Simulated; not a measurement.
# How long does r²SCAN take for TaTe2?

The system is a crystal of composition TaTe2. A relaxation of cell and atoms at the r²SCAN level (3 atoms, 12×12×4 k mesh) needed 5.8 min, on 1 thread of an Arm Neoverse V2.

Starting cell: 3 atoms, space group P-6m2, edges of 3.651, 3.651 and 17.967 Å, angles of 90°, 90° and 120°, 69.14 Å³ per atom. Relaxation of cell and atoms, run with an electronic-structure code. Settings: plane waves to 500 eV with PAW; a 12×12×4 k mesh; no spin polarisation. r²SCAN took 5.8 min on 1 thread of an Arm Neoverse V2. Result: relaxed volume 71.35 Å³/atom, no gap.

Starting cell: 3 atoms, space group P-6m2, edges of 3.554, 3.554 and 17.962 Å, angles of 90°, 90° and 120°, 65.50 Å³ per atom. Relaxation of cell and atoms, run with an electronic-structure code. Settings: plane waves to 420 eV with PAW; a 12×12×4 k mesh; no spin polarisation. LDA took 2.7 min on 1 thread of an Arm Neoverse V2. Result: relaxed volume 67.55 Å³/atom, no gap.

The r²SCAN run was launched with `dft run input.yaml --threads 1 --pin off --max-ram 2560MiB --backend cpu --events-out ev --progress --plain --runs-dir out`.

Each time is the wall time of a single run on a host shared with other jobs, which makes it rough. The program was a development build of December 2026, and later builds may differ in speed. Results belong to these settings; their convergence is not shown here.
